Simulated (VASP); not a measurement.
# RePt at 2 levels of theory: results, times and hardware

The system is a crystal of composition RePt. A run at the r²SCAN level (2 atoms, 9×9×4 k mesh) took 71 s in VASP, with 1 MPI rank on an Intel Xeon Platinum 8488C (Sapphire Rapids).

Cell: 2 atoms, space group P-6m2, edges of 2.794, 2.794 and 4.501 Å, angles of 90°, 90° and 120°, 15.22 Å³ per atom. Single points with forces and stress, computed with VASP 6.6.1. Settings: no spin polarisation. Each one ran with 1 MPI rank on an Intel Xeon Platinum 8488C (Sapphire Rapids).

| Method | Basis | k mesh | Gap (eV) | Pressure (GPa) | Wall time | Notes |
| --- | --- | --- | --- | --- | --- | --- |
| PBE | PAW (Pt, Re), 520 eV | 21×21×12 | none | −3.0 | 1.9 min | also fields on a grid |
| r²SCAN | PAW (Pt, Re), 660 eV | 9×9×4 | none | −8.6 | 71 s |  |

No cost ratio is given, since the runs differ in settings. The time of r²SCAN includes a first step with PBE, which took 18 s. A busy host probably lengthened the run of r²SCAN.

Each step of the r²SCAN run was launched with `mpirun -np 1 vasp_std > vasp.out`.

Times are wall-clock times, each measured once on a shared host, where other jobs can slow it. The results hold for the settings shown, and need not be converged.
